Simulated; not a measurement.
# Sn6 at 5 levels of theory: results, times and hardware

Sn6 has 6 atoms, and is taken here as neutral and with spin multiplicity 1. A run at the CCSD(T)/def2-SVP level (156 basis functions) finished in 73 s, on 4 threads of an Intel Xeon Platinum 8488C (Sapphire Rapids), building on an earlier run. Every run below took under five minutes.

Neighbour distances: Sn–Sn 2.81 to 3.34 Å. Single points, computed with an electronic-structure code. Settings: no search from other starts; core potential; started from an earlier run. Each run used 4 threads of an Intel Xeon Platinum 8488C (Sapphire Rapids).
- PBE-D4 (def2-TZVP, 300 functions; also forces): 4.4 s; energy −1286.08146 hartree, HOMO–LUMO gap 1.24 eV, dipole 0.64 D
- r²SCAN-D4 (def2-TZVP, 300 functions): 7.5 s; energy −1286.53657 hartree, HOMO–LUMO gap 1.39 eV
- CAM-B3LYP-D4 (def2-TZVP, 300 functions): 13 s; energy −1285.90466 hartree, HOMO–LUMO gap 4.06 eV
- PBE0-D4 (def2-TZVP, 300 functions): 13 s; energy −1286.10351 hartree, HOMO–LUMO gap 2.39 eV
- CCSD(T) (def2-SVP, 156 functions; 24 frozen orbitals): 73 s; energy −1280.92251 hartree, correlation energy −0.69028 hartree

No ratio to PBE-D4/def2-TZVP is drawn for the higher levels, since the runs differ in settings.

The CCSD(T)/def2-SVP run was launched with `dft run in.yaml --threads 4 --pin off --events-out ev --progress --plain --max-ram 4787MiB`.

Times are wall-clock times, each measured once on a host shared with other jobs, which makes it rough. The program was a development build of December 2026, and later builds may differ in speed. The results hold for the settings shown, and need not be converged.
